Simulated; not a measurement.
# How long does HSE06 take for Si126P2?

The system is a supercell of composition Si126P2 with a charge of +1 per cell. A run at the HSE06 level (128 atoms, 1×1×1 shifted k mesh) finished in 93 s, on one NVIDIA H100 GPU and 4 threads of an AMD EPYC 7R13 (Zen 3), building on an earlier run. Every run below took under five minutes.

Cell: 128 atoms, edges of 15.471 Å, angles of 60°, 20.46 Å³ per atom. Single points with forces, computed with an electronic-structure code. Settings: spin-polarised; total moment held. Each run used one NVIDIA H100 GPU and 4 threads of an AMD EPYC 7R13 (Zen 3).
- PBE (plane waves to 420 eV with PAW (an earlier set); 2×2×2 shifted mesh; started from an earlier run; also populations, field gradients and analysis of states): 48 s; gap 0.24 eV, largest force 0.064 eV/Å, net moment 1.00 μB
- r²SCAN (plane waves to 500 eV with PAW (an earlier set); 2×2×2 shifted mesh): 21 s; gap 0.49 eV, largest force 0.151 eV/Å, net moment 1.00 μB
- HSE06 (plane waves to 420 eV with PAW (an earlier set); 1×1×1 shifted mesh; started from an earlier run; also populations, field gradients and analysis of states): 93 s; largest force 0.158 eV/Å

No ratio to PBE is drawn for r²SCAN or HSE06, since the runs differ in settings. At one k point in this cell, the results of HSE06 may be off.

Times are wall-clock times, each measured once on a host shared with other jobs, which makes it rough. Other jobs may have used the GPU too. The program was a development build of December 2026, and later builds may differ in speed. With spin, its times can include a search for a lower state. Gaps lie between the cell's highest filled and lowest empty level on the k mesh. The results hold for the settings shown, and need not be converged.
